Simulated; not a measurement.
# The cost of calculations on HfNH3OF2

HfNH3OF2 has 8 atoms, and is taken here as neutral and with spin multiplicity 1. A geometry optimisation at the PBE0-D4/def2-SVP level (103 basis functions) needed 86 s, on 2 threads of an Arm Neoverse V2. Every run below took under five minutes.

Neighbour distances at the start include: Hf–F 1.98 Å, Hf–O 2.07 Å, Hf–N 2.21 Å, O–H 1.01 Å. Geometry optimisation, run with an electronic-structure code. Settings: def2-SVP (103 functions); core potential. PBE0-D4 took 86 s on 2 threads of an Arm Neoverse V2. Result: energy −379.16192 hartree, dipole 3.24 D.

Neighbour distances at the start include: Hf–F 1.98 Å, Hf–O 2.07 Å, Hf–N 2.21 Å, O–H 1.01 Å. Geometry optimisation, run with an electronic-structure code. Settings: def2-mTZVP (126 functions); core potential. PBE-D4 took 17 s on 2 threads of an Intel Xeon 6975P-C (Granite Rapids). Result: energy −379.58180 hartree, dipole 2.59 D.

The PBE0-D4/def2-SVP run was launched with `dft run input.yaml --threads 2 --pin off --max-ram 3072MiB --backend cpu --events-out ev --progress --plain --runs-dir out`.

Each time is the wall time of a single run on a host shared with other jobs, which makes it rough. The program was a development build of December 2026, and later builds may differ in speed. Unless noted, its times include a search for a lower state from other starts. The results hold for the settings shown, and need not be converged.
